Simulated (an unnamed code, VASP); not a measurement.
How long does r²SCAN take for ZrVF6?

The system is a crystal of composition ZrVF6. A relaxation of cell and atoms at the r²SCAN level (8 atoms, 4×4×4 k mesh) finished in 54 s in the unnamed code, on 1 thread of an Intel Xeon Platinum 8488C (Sapphire Rapids).

Starting cell: 8 atoms, space group Fm-3m, edges of 5.773 Å, angles of 60°, 17.01 Å³ per atom. Relaxation of cell and atoms, computed with the unnamed code. Settings: plane waves to 500 eV with PAW; a 4×4×4 k mesh; spin-polarised. r²SCAN took 54 s on 1 thread of an Intel Xeon Platinum 8488C (Sapphire Rapids). Result: relaxed volume 16.85 Å³/atom, net moment 3.00 μB.

Another cell: 8 atoms, space group Fm-3m, edges of 5.742 Å, angles of 60°, 16.74 Å³ per atom. Single point with forces, stress and populations, computed with VASP 6.6.1. Settings: plane waves to 600 eV with PAW (F, V_sv, Zr_sv); a 4×4×4 k mesh; spin-polarised; LDA+U (U = 6 eV on V). Result: gap 3.29 eV, pressure −0.3 GPa, largest force 0.043 eV/Å, net moment 3.00 μB.

The r²SCAN run was launched with:
    dft run input.yaml --threads 1 --pin off --max-ram 2560MiB --backend cpu --events-out ev --progress --plain --runs-dir out

Each time is the wall time of a single run on a host shared with other jobs, which makes it rough. The times of the unnamed code are those of a development build of December 2026. With spin, its times can include a search for a lower state. Gaps are read on the k mesh, which can miss the band edges. Results belong to these settings; their convergence is not shown here.
